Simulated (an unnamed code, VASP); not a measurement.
# The cost of calculations on RbZnBr3

The system is a crystal of composition RbZnBr3. A relaxation of cell and atoms at the r²SCAN+rVV10 level (10 atoms, 4×4×4 k mesh) needed 2.8 min in the unnamed code, on 4 threads of an Arm Neoverse V1.

Starting cell: 10 atoms, space group R-3, edges of 8.516 Å, angles of 48.5°, 31.75 Å³ per atom. Relaxation of cell and atoms, run with the unnamed code. Settings: plane waves to 500 eV with PAW; a 4×4×4 k mesh; no spin polarisation. r²SCAN+rVV10 took 2.8 min on 4 threads of an Arm Neoverse V1. Result: relaxed volume 31.68 Å³/atom, gap 3.78 eV.

The cell is the same as at the start above. Single point with forces and stress, computed with VASP 6.6.1. Settings: plane waves to 500 eV with PAW (Br, Rb_sv, Zn); a 4×4×4 k mesh; no spin polarisation; PBEsol. Result: gap 3.06 eV, pressure 0.1 GPa, largest force 0.011 eV/Å.

The r²SCAN+rVV10 run was launched with `dft run input.yaml --threads 4 --pin off --max-ram 4608MiB --backend cpu --events-out ev --progress --plain --runs-dir out`.

Times are wall-clock times, each measured once on a shared host, where other jobs can slow it. The unnamed code was a development build of December 2026, and later builds may differ in speed. Gaps are read on the k mesh, which can miss the band edges. Results belong to these settings; their convergence is not shown here.
